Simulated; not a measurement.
# The cost of calculations on SiC

The system is a periodic cell of composition SiC. A run at the r²SCAN level (64 atoms, 1×1×1 shifted k mesh) took 5.6 s, on one NVIDIA GB300 GPU and 8 threads of an Arm Neoverse V2.

Cell: 64 atoms, space group P1, edges of 8.714 Å, angles of 90°, 10.34 Å³ per atom. Single points with forces, populations and analysis of states, computed with an electronic-structure code. Settings: a 1×1×1 shifted k mesh; no spin polarisation; symmetry off. Each one ran with one NVIDIA GB300 GPU and 8 threads of an Arm Neoverse V2.

| Method | Basis | Gap (eV) | Largest force (eV/Å) | Wall time |
| --- | --- | --- | --- | --- |
| PBE | PAW, 420 eV | 0.61 | 33.955 | 3.9 s |
| r²SCAN | PAW, 500 eV | 0.84 | 34.408 | 5.6 s |

No cost ratio is given, since the runs differ in settings. The forces show that the atoms are well away from equilibrium.

The r²SCAN run was launched with `dft run in.yaml --threads 8 --pin off --max-ram 118750MiB --runs-dir r --events-out ev --progress --plain --backend cuda --devices 0,`.

Times are wall-clock times, each measured once on a shared host, where other jobs can slow it. Other jobs may have used the GPU too. The times of the program are those of a development build of December 2026. Gaps are read on the k mesh, which can miss the band edges. The 1×1×1 mesh is coarse, and a denser one would cost more. Results belong to these settings; their convergence is not shown here.
